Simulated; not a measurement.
What PBE and CCSDT(Q) cost for GaAl2H

GaAl2H has 4 atoms, and is taken here with a charge of +1 and with spin multiplicity 4, which need not be its ground state. A run at the CCSDT(Q)/cc-pVDZ level (68 basis functions) finished in 58 s, on 1 thread of an Arm Neoverse V2. Every run below took under a minute.

Neighbour distances: Ga–Al 2.57 Å. No bond of normal length joins GaAl2 and H, which come within 1.93 Å. Single points, computed with an electronic-structure code. Hardware for each run: 1 thread of an Arm Neoverse V2.

Method           Basis                   Energy (hartree)  Correlation energy (hartree)  Wall time  Notes
PBE              cc-pVDZ (68 functions)  −2409.37308       –                             4.8 s      unrestricted
revPBE           cc-pVDZ (68 functions)  −2409.69725       –                             4.9 s      unrestricted
B97M-V           cc-pVDZ (68 functions)  −2409.44396       –                             18 s       unrestricted
r²SCAN           cc-pVDZ (68 functions)  −2409.86094       –                             8.5 s      unrestricted
HF               cc-pVDZ (68 functions)  −2407.31123       –                             5.5 s      unrestricted
B3LYP            cc-pVDZ (68 functions)  −2410.01539       –                             4.8 s      unrestricted
PBE0             cc-pVDZ (68 functions)  −2409.44934       –                             4.6 s      unrestricted
ωB97M-V          cc-pVDZ (68 functions)  −2409.78214       –                             24 s       unrestricted
B2PLYP           cc-pVDZ (68 functions)  −2409.26841       –                             6.5 s      24 frozen orbitals; unrestricted
MP2              6-31G* (75 functions)   −2407.15614       −0.13055                      8.0 s      24 frozen orbitals; restricted open-shell
RPA@PBE          cc-pVDZ (68 functions)  −2407.57263       −0.30024                      9.0 s      24 frozen orbitals; unrestricted
SC-NEVPT2(9,11)  cc-pVDZ (68 functions)  −2407.46250       –                             20 s       frozen core; restricted open-shell
CCSD(T)          cc-pVDZ (68 functions)  −2407.48775       −0.18306                      6.0 s      24 frozen orbitals; restricted open-shell; no search from other starts; also forces
CCSDT(Q)         cc-pVDZ (68 functions)  −2407.49124       −0.18655                      58 s       24 frozen orbitals; restricted open-shell

No ratio to PBE/cc-pVDZ is drawn for the higher levels, because of different settings or searches for a lower state. The T1 diagnostic reaches 0.057, so coupled cluster is less dependable here than usual.

The CCSDT(Q)/cc-pVDZ run was launched with:
    dft run in.yaml --threads 1 --pin off --events-out ev --progress --plain --max-ram 2393MiB

Times are wall-clock times, each measured once on a host shared with other jobs, which makes it rough. The times of the program are those of a development build of December 2026. Unless noted, its times include a search for a lower state from other starts. Results belong to these settings; their convergence is not shown here.
